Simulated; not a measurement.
# GeSiPH7S: results and run times by method

GeSiPH7S (SMILES S[SiH2][PH][GeH3]) has 11 atoms, and is taken here as neutral and with spin multiplicity 3, which need not be its ground state. A run at the revPBE0-D3(BJ)-ATM/ANO-RCC-VTZP level (243 basis functions) took 2.7 min, on 4 threads of an Arm Neoverse V1. Every run below took under five minutes.

Neighbour distances include: Ge–P 2.32 Å, Si–S 2.14 Å, Si–P 2.24 Å, Ge–H 1.53 to 1.54 Å. Single point with forces, run with an electronic-structure code. Settings: def2-SVPD (169 functions); unrestricted. RPBE took 43 s on 4 threads of an Arm Neoverse V1. Result: energy −3109.33383 hartree, dipole 1.14 D.

Another geometry was used too. Neighbour distances include: Ge–P 2.18 Å, Si–S 1.86 Å, Si–P 1.85 Å, Ge–H 1.61 to 1.87 Å. No bond of normal length joins GeSiPH5S, H and H, which come within 1.75 Å. The geometry need not be a minimum. Single point with forces, run with an electronic-structure code. Settings: ANO-RCC-VTZP (243 functions); unrestricted. revPBE0-D3(BJ)-ATM took 2.7 min on 4 threads of an Arm Neoverse V1. Result: energy −3134.05665 hartree, dipole 2.00 D.

The revPBE0-D3(BJ)-ATM/ANO-RCC-VTZP run was launched with `dft run in.yaml --threads 4 --pin off --events-out ev --progress --plain --max-ram 10444MiB`.

Each time is the wall time of a single run on a host shared with other jobs, which makes it rough. The program was a development build of December 2026, and later builds may differ in speed. Unless noted, its times include a search for a lower state from other starts. Results belong to these settings; their convergence is not shown here.
